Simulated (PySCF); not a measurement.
# The cost of calculations on C3H6ClGa

C3H6ClGa (SMILES [Cl][GaH][CH]1CC1) has 11 atoms, and is taken here as neutral and with spin multiplicity 1. An NMR calculation at the B3LYP/pcSseg-2 level (298 basis functions) took 44 s in PySCF, on 1 thread of an Arm Neoverse V2. Every run below took under a minute.

Neighbour distances include: Ga–Cl 2.17 Å, Ga–C 1.93 Å, C–C 1.48 to 1.52 Å, Ga–H 1.56 Å. NMR calculations, computed with PySCF 2.14.0 (with in-house routines). Settings: pcSseg-2 (298 functions); density fitting.

| Method | Mean C shielding (ppm) | Mean H shielding (ppm) | HOMO–LUMO gap (eV) | Wall time | Hardware |
| --- | --- | --- | --- | --- | --- |
| KT2 | 177.0 | 29.44 | 4.53 | 50 s | 1 thread, Arm Neoverse V2 |
| PBE | 172.8 | 29.42 | 4.58 | 49 s | 1 thread, Arm Neoverse V2 |
| B3LYP | 174.4 | 29.75 | 6.08 | 44 s | 1 thread, Arm Neoverse V2 |
| PBE0 | 180.3 | 29.65 | 6.57 | 38 s | 1 thread, Arm Neoverse V1 |

On like hardware and at like settings, B3LYP took about 0.90 times as long as PBE. A ratio under one can come from fewer iterations or a quieter host. No ratio to PBE is drawn for PBE0, since the runs differ in hardware.

Each time is the wall time of a single run on a shared host, where other jobs can slow it. Results belong to these settings; their convergence is not shown here.
